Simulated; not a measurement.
# How long does B97M-V take for CH3FO2Si?

CH3FO2Si has 8 atoms, and is taken here with a charge of −1 and with spin multiplicity 2. A run at the B97M-V/def2-TZVPP level (208 basis functions) needed 29 s, on 2 threads of an Arm Neoverse V2. Every run below took under a minute.

Neighbour distances include: Si–F 1.59 Å, Si–O 1.67 Å, C–O 1.19 to 1.34 Å, Si–H 1.47 Å. Single point with forces, run with an electronic-structure code. Settings: def2-TZVPP (208 functions); restricted open-shell; density fitting. B97M-V took 29 s on 2 threads of an Arm Neoverse V2. Result: energy −579.73980 hartree.

Another geometry was used too. Neighbour distances include: Si–F 1.52 Å, Si–O 1.61 Å, C–O 1.15 to 1.29 Å, Si–H 1.41 Å. The geometry need not be a minimum. Single point with forces, run with an electronic-structure code. Settings: aug-cc-pVDZ (146 functions); unrestricted. SVWN5 took 9.5 s on 2 threads of an Arm Neoverse V2. Result: energy −576.55496 hartree.

The B97M-V/def2-TZVPP run was launched with `dft run in.yaml --threads 2 --pin off --events-out ev --progress --plain --max-ram 4352MiB`.

Each time is the wall time of a single run on a host shared with other jobs, which makes it rough. The program was a development build of December 2026, and later builds may differ in speed. Unless noted, its times include a search for a lower state from other starts. Results belong to these settings; their convergence is not shown here.
